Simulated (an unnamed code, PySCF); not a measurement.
# C5H7F: results and run times by method

C5H7F (SMILES CC1CC1=CF) has 13 atoms, and is taken here as neutral and with spin multiplicity 1. An NMR calculation at the PBE0/pcSseg-1 level (137 basis functions) needed 12 s in PySCF, on 1 thread of an Arm Neoverse V2.

Neighbour distances: C–F 1.35 Å, C–C 1.30 to 1.52 Å, C–H 1.08 to 1.09 Å. NMR calculations, run with PySCF 2.14.0 (with in-house routines). Settings: density fitting. Each one ran with 1 thread of an Arm Neoverse V2.
- KT3 (6-31G*, 98 functions; also field gradients): 9.9 s; mean C shielding 138.9 ppm, mean H shielding 30.37 ppm, HOMO–LUMO gap 5.49 eV
- PBE0 (pcSseg-1, 137 functions; also field gradients): 12 s; mean C shielding 124.4 ppm, mean H shielding 29.55 ppm, HOMO–LUMO gap 7.61 eV
- X3LYP (pcSseg-1, 137 functions): 11 s; mean C shielding 118.9 ppm, mean H shielding 29.64 ppm, HOMO–LUMO gap 7.28 eV

No ratio to KT3/6-31G* is drawn for PBE0/pcSseg-1 or X3LYP/pcSseg-1, since the runs differ in settings.

Neighbour distances: C–F 1.35 Å, C–C 1.30 to 1.52 Å, C–H 1.08 to 1.09 Å. Single point, computed with the unnamed code. Settings: def2-SVP (119 functions); no search from other starts. r²SCAN-D4 result: energy −294.13031 hartree.

The r²SCAN-D4/def2-SVP run was launched with `dft run input.yaml --threads 2 --pin off --max-ram 4350MiB --events-out events.jsonl --progress --plain --runs-dir runs`.

Each time is the wall time of a single run on a host shared with other jobs, which makes it rough. The unnamed code was a development build of December 2026. Results belong to these settings; their convergence is not shown here.
